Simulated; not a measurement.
# CH7FGeOSi: results and run times by method

CH7FGeOSi (SMILES CO[SiH](F)[GeH3]) has 12 atoms, and is taken here as neutral and with spin multiplicity 1. A run at the CCSD(T)/def2-TZVPP level (281 basis functions) finished in 7.4 min, on 4 threads of an Arm Neoverse V1. Every run below took under ten minutes.

Neighbour distances include: Ge–Si 2.37 Å, Si–F 1.60 Å, Si–O 1.63 Å, C–O 1.41 Å. Single points, computed with an electronic-structure code. Each one ran with 4 threads of an Arm Neoverse V1.

| Method | Basis | Energy (hartree) | Correlation energy (hartree) | HOMO–LUMO gap (eV) | Dipole (D) | Wall time | Notes |
| --- | --- | --- | --- | --- | --- | --- | --- |
| LDA | def2-TZVPP (281 functions) | −2578.18023 | – | 6.09 | – | 1.7 s |  |
| BLYP-D4 | def2-TZVPP (281 functions) | −2584.10147 | – | 6.26 | – | 2.7 s |  |
| B97M-V | def2-TZVPP (281 functions) | −2583.56375 | – | 6.72 | – | 14 s |  |
| r²SCAN-D4 | def2-TZVPP (281 functions) | −2583.94514 | – | 6.81 | 1.54 | 6.5 s | also forces |
| CAM-B3LYP-D4 | def2-TZVPP (281 functions) | −2584.15048 | – | 10.62 | – | 5.5 s |  |
| HSE06-D4 | def2-TZVPP (281 functions) | −2583.45892 | – | 7.51 | – | 4.8 s |  |
| PBE0-D4 | def2-TZVPP (281 functions) | −2583.47584 | – | 8.28 | – | 4.4 s |  |
| B2PLYP | def2-TZVPP (281 functions) | −2583.45203 | – | – | – | 8.0 s | 17 frozen orbitals |
| MP2 | def2-QZVPP (540 functions) | −2582.18897 | −1.37109 | – | – | 37 s | 17 frozen orbitals |
| RPA@PBE | def2-TZVPP (281 functions) | −2582.35635 | −1.68296 | – | – | 9.0 s | 17 frozen orbitals |
| CCSD(T) | def2-TZVPP (281 functions) | −2581.87382 | −1.11821 | – | – | 7.4 min | 17 frozen orbitals |

On like hardware and at like settings, B2PLYP/def2-TZVPP took about 4.7 times as long as LDA/def2-TZVPP, RPA@PBE/def2-TZVPP about 5.3 times and CCSD(T)/def2-TZVPP about 260 times. No ratio to LDA/def2-TZVPP is drawn for r²SCAN-D4/def2-TZVPP or MP2/def2-QZVPP, since the runs differ in settings.

The CCSD(T)/def2-TZVPP run was launched with `dft run in.yaml --threads 4 --pin off --events-out ev --progress --plain --max-ram 11315MiB`.

Each time is the wall time of a single run on a host shared with other jobs, which makes it rough. The times of the program are those of a development build of December 2026. Unless noted, its times include a search for a lower state from other starts. Results belong to these settings; their convergence is not shown here.
